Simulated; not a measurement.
# Timings for Mo17GaS36: PBE, HSE06 and more

The system is a supercell of composition Mo17GaS36. A run at the HSE06 level (54 atoms, 1×1×1 shifted k mesh) needed 76 s, on one NVIDIA H100 GPU and 2 threads of an AMD EPYC 7R13 (Zen 3), building on an earlier run.

Cell: 54 atoms, edges of 9.367, 9.367 and 12.083 Å, angles of 90°, 90° and 120°, 17.00 Å³ per atom. Single points with forces, run with an electronic-structure code. Settings: a 1×1×1 shifted k mesh; spin-polarised; total moment held. Hardware for each run: one NVIDIA H100 GPU and 2 threads of an AMD EPYC 7R13 (Zen 3).
- LDA (plane waves to 420 eV with PAW (an earlier set)): 5.0 s; gap 0.13 eV, largest force 0.398 eV/Å, net moment 1.00 μB
- PBE (plane waves to 550 eV with PAW (an earlier set)): 10 s; gap 0.22 eV, largest force 0.030 eV/Å, net moment 1.00 μB
- r²SCAN (plane waves to 500 eV with PAW (an earlier set)): 10 s; gap 0.43 eV, largest force 0.321 eV/Å, net moment 1.00 μB
- HSE06 (plane waves to 420 eV with PAW (an earlier set); started from an earlier run; also populations, field gradients and analysis of states): 76 s; largest force 0.622 eV/Å

No ratio to PBE is drawn for r²SCAN or HSE06, since the runs differ in settings. At one k point in this cell, the results of HSE06 may be off.

Times are wall-clock times, each measured once on a host shared with other jobs, which makes it rough. Other jobs may have used the GPU too. The times of the program are those of a development build of December 2026. With spin, its times can include a search for a lower state. Gaps lie between the cell's highest filled and lowest empty level on the k mesh. The 1×1×1 mesh is coarse, and a denser one would cost more. Results belong to these settings; their convergence is not shown here.
